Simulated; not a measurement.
# The cost of calculations on C3H6AlF

C3H6AlF (SMILES CC=[CH][AlH][F]) has 11 atoms, and is taken here as neutral and with spin multiplicity 1. A run at the CCSD(T)/def2-SVP level (104 basis functions) finished in 7.2 s, on 2 threads of an Intel Xeon at 2.7 GHz. Every run below took under ten seconds.

Neighbour distances include: Al–F 1.67 Å, Al–C 1.93 Å, C–C 1.35 to 1.49 Å, Al–H 1.58 Å. Single points, run with an electronic-structure code. Each run used 2 threads of an Intel Xeon at 2.7 GHz.
- PBE0 (def2-TZVPD, 248 functions; also forces): 9.3 s; energy −459.99154 hartree, HOMO–LUMO gap 6.37 eV, dipole 2.81 D
- MP2 (def2-TZVPP, 250 functions; 9 frozen orbitals): 6.0 s; energy −459.43578 hartree, correlation energy −0.82586 hartree
- CCSD(T) (def2-SVP, 104 functions; 9 frozen orbitals): 7.2 s; energy −458.99008 hartree, correlation energy −0.72264 hartree

No ratio to PBE0/def2-TZVPD is drawn for MP2/def2-TZVPP or CCSD(T)/def2-SVP, since the runs differ in settings.

Another geometry was used too. Neighbour distances include: Al–F 1.65 Å, Al–C 1.97 Å, C–C 1.34 to 1.50 Å, Al–H 1.53 Å. Single point, run with an electronic-structure code. Settings: def2-SVP (104 functions); no search from other starts. r²SCAN-D4 took 1.4 s on 2 threads of an Intel Xeon at 2.7 GHz. Result: energy −459.85837 hartree.

The CCSD(T)/def2-SVP run was launched with `dft run input.yaml --threads 2 --pin off --max-ram 4350MiB --events-out events.jsonl --progress --plain --runs-dir runs`.

Each time is the wall time of a single run on a shared host, where other jobs can slow it. The times of the program are those of a development build of December 2026. Unless noted, its times include a search for a lower state from other starts. Results belong to these settings; their convergence is not shown here.
